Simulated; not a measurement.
# CH5AlBe at 3 levels of theory: results, times and hardware

CH5AlBe (SMILES [CH3][Be][AlH2]) has 8 atoms, and is taken here as neutral and with spin multiplicity 1. A run at the CCSD(T)/def2-TZVPP level (162 basis functions) took 12 s, on 2 threads of an Intel Xeon Platinum 8259CL (Cascade Lake). Every run below took under a minute.

Neighbour distances: Be–Al 2.34 Å, Be–C 1.68 Å, Al–H 1.59 Å, C–H 1.10 Å. Single points, computed with an electronic-structure code. Each one ran with 2 threads of an Intel Xeon Platinum 8259CL (Cascade Lake).

| Method | Basis | Energy (hartree) | Correlation energy (hartree) | HOMO–LUMO gap (eV) | Dipole (D) | Wall time | Notes |
| --- | --- | --- | --- | --- | --- | --- | --- |
| PBE0 | def2-TZVPD (147 functions) | −298.07493 | – | 4.59 | 1.17 | 2.3 s | also forces |
| CCSD(T) | def2-TZVPP (162 functions) | −297.71362 | −0.38565 | – | – | 12 s | 6 frozen orbitals |

No cost ratio is given, since the runs differ in settings.

Another geometry was used too. Neighbour distances: Be–Al 2.30 Å, Be–C 1.74 Å, Al–H 1.59 Å, C–H 1.09 Å. Single point, computed with an electronic-structure code. Settings: def2-SVP (66 functions); no search from other starts. r²SCAN-D4 took 0.91 s on 2 threads of an Intel Xeon Platinum 8259CL (Cascade Lake). Result: energy −298.05036 hartree.

The CCSD(T)/def2-TZVPP run was launched with `dft run input.yaml --threads 2 --pin off --max-ram 4350MiB --events-out events.jsonl --progress --plain --runs-dir runs`.

Each time is the wall time of a single run on a shared host, where other jobs can slow it. The program was a development build of December 2026, and later builds may differ in speed. Unless noted, its times include a search for a lower state from other starts. Results belong to these settings; their convergence is not shown here.
